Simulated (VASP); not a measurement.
# What PBEsol and r²SCAN cost for Pt3Hg

The system is a crystal of composition Pt3Hg. A run at the r²SCAN level (4 atoms, 5×5×8 k mesh) took 4.0 min in VASP, with 1 MPI rank on an AMD EPYC (Zen 5).

Cell: 4 atoms, space group Cmmm, edges of 4.898, 4.898 and 2.858 Å, angles of 90°, 90° and 108.1°, 16.30 Å³ per atom. Single points with forces and stress, run with VASP 6.6.1. Settings: no spin polarisation. Hardware for each run: 1 MPI rank on an AMD EPYC (Zen 5).
- PBEsol (plane waves to 500 eV with PAW (Hg, Pt); 7×7×10 mesh; also fields on a grid): 93 s; no gap, pressure −3.4 GPa
- r²SCAN (plane waves to 550 eV with PAW (Hg, Pt); 5×5×8 mesh): 4.0 min; no gap, pressure 1.4 GPa

No cost ratio is given, since the runs differ in settings. The time of r²SCAN includes a first step with PBE, which took 49 s.

Starting cell: 4 atoms, space group Cmmm, edges of 4.927, 4.927 and 2.906 Å, angles of 90°, 90° and 107.5°, 16.82 Å³ per atom. Relaxation of cell and atoms, run with VASP 6.6.1. Settings: plane waves to 550 eV with PAW (Hg, Pt); a 5×5×8 k mesh; no spin polarisation. r²SCAN took 27 min with 1 MPI rank on an Intel Xeon. Result: relaxed volume 16.41 Å³/atom, no gap.

The time of r²SCAN includes a first relaxation with PBE, which took 6.7 min.

Each step of the r²SCAN (single point) run was launched with `mpirun -np 1 vasp_std > vasp.out`.

Times are wall-clock times, each measured once on a host shared with other jobs, which makes it rough. The results hold for the settings shown, and need not be converged.
